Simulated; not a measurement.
# How long does CCSD(T) take for CHFGeO?

CHFGeO (SMILES [CH]=[O+][Ge][F]) has 5 atoms, and is taken here with a charge of +1 and with spin multiplicity 2. A run at the CCSD(T)/def2-SVP level (79 basis functions) needed 40 s, on 1 thread of an Intel Xeon at 2.5 GHz (Skylake/Cascade Lake).

Neighbour distances: Ge–F 1.71 Å, Ge–O 2.21 Å, C–O 1.19 Å, C–H 1.12 Å. Single points, computed with an electronic-structure code. Settings: unrestricted. Each one ran with 1 thread of an Intel Xeon at 2.5 GHz (Skylake/Cascade Lake).
- PBE0 (def2-TZVPD, 180 functions; also forces): 21 s; energy −2290.06190 hartree
- MP2 (def2-TZVPP, 155 functions; 12 frozen orbitals): 17 s; energy −2288.74439 hartree, correlation energy −0.80926 hartree
- CCSD(T) (def2-SVP, 79 functions; 12 frozen orbitals): 40 s; energy −2288.09807 hartree, correlation energy −0.69583 hartree

No ratio to PBE0/def2-TZVPD is drawn for MP2/def2-TZVPP or CCSD(T)/def2-SVP, since the runs differ in settings.

Another geometry was used too. Neighbour distances: Ge–F 1.73 Å, Ge–O 2.21 Å, C–O 1.18 Å, C–H 1.10 Å. Single point, computed with an electronic-structure code. Settings: def2-SVP (79 functions); unrestricted; no search from other starts. r²SCAN-D4 took 5.4 s on 1 thread of an Intel Xeon at 2.5 GHz (Skylake/Cascade Lake). Result: energy −2289.91170 hartree.

The CCSD(T)/def2-SVP run was launched with `dft run input.yaml --threads 1 --pin off --max-ram 2610MiB --events-out events.jsonl --progress --plain --runs-dir runs`.

Times are wall-clock times, each measured once on a shared host, where other jobs can slow it. The times of the program are those of a development build of December 2026. Unless noted, its times include a search for a lower state from other starts. Results belong to these settings; their convergence is not shown here.
